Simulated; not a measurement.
What HF and r²SCAN cost for C3H12Si3

C3H12Si3 (SMILES CC1[SiH2]C[SiH]1[SiH3]) has 18 atoms, and is taken here as neutral and with spin multiplicity 1. A run at the r²SCAN-D4/def2-SVP level (156 basis functions) finished in 3.6 s, on 2 threads of an Intel Xeon at 2.7 GHz. Every run below took under ten seconds.

Neighbour distances include: Si–Si 2.31 Å, Si–C 1.92 to 1.94 Å, C–C 1.52 Å, Si–H 1.46 to 1.48 Å. Single points, computed with an electronic-structure code. Each run used 2 threads of an Intel Xeon at 2.7 GHz.

Method     Basis                     Energy (hartree)  Wall time  Notes
r²SCAN-D4  def2-SVP (156 functions)  −989.49102        3.6 s      no search from other starts
HF         STO-3G (54 functions)     −976.06298        0.57 s

No ratio is drawn from the two times, since the runs differ in settings.

The r²SCAN-D4/def2-SVP run was launched with:
    dft run input.yaml --threads 2 --pin off --max-ram 5220MiB --events-out events.jsonl --progress --plain --runs-dir runs

Times are wall-clock times, each measured once on a host shared with other jobs, which makes it rough. The program was a development build of December 2026, and later builds may differ in speed. Unless noted, its times include a search for a lower state from other starts. Results belong to these settings; their convergence is not shown here.
